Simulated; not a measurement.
# CH5BOSi: results and run times by method

CH5BOSi has 9 atoms, and is taken here as neutral and with spin multiplicity 1. A run at the CCSD(T)/def2-TZVPP level (205 basis functions) took 93 s, on 2 threads of an Arm Neoverse V1.

Neighbour distances include: Si–O 1.65 Å, Si–C 1.85 Å, B–Si 1.83 Å, O–H 0.96 Å. Single points, computed with an electronic-structure code. Settings: def2-TZVPP (205 functions). Hardware for each run: 2 threads of an Arm Neoverse V1.

| Method | Energy (hartree) | Correlation energy (hartree) | HOMO–LUMO gap (eV) | Wall time | Notes |
| --- | --- | --- | --- | --- | --- |
| PBE-D4 | −430.35654 | – | – | 3.1 s |  |
| r²SCAN-D4 | −430.57522 | – | – | 5.5 s |  |
| B3LYP-D4 | −430.72264 | – | – | 3.4 s |  |
| PBE0-D4 | −430.39539 | – | 2.47 | 3.7 s |  |
| ωB97M-V | −430.59900 | – | – | 17 s |  |
| CCSD(T) | −429.94831 | −0.68514 | – | 93 s | 8 frozen orbitals |

On like hardware and at like settings, r²SCAN-D4 took about 1.8 times as long as PBE-D4, ωB97M-V about 5.5 times and CCSD(T) about 30 times.

The CCSD(T) run was launched with `dft run in.yaml --threads 2 --pin off --events-out ev --progress --plain --max-ram 4352MiB`.

Times are wall-clock times, each measured once on a host shared with other jobs, which makes it rough. The program was a development build of December 2026, and later builds may differ in speed. Unless noted, its times include a search for a lower state from other starts. The results hold for the settings shown, and need not be converged.
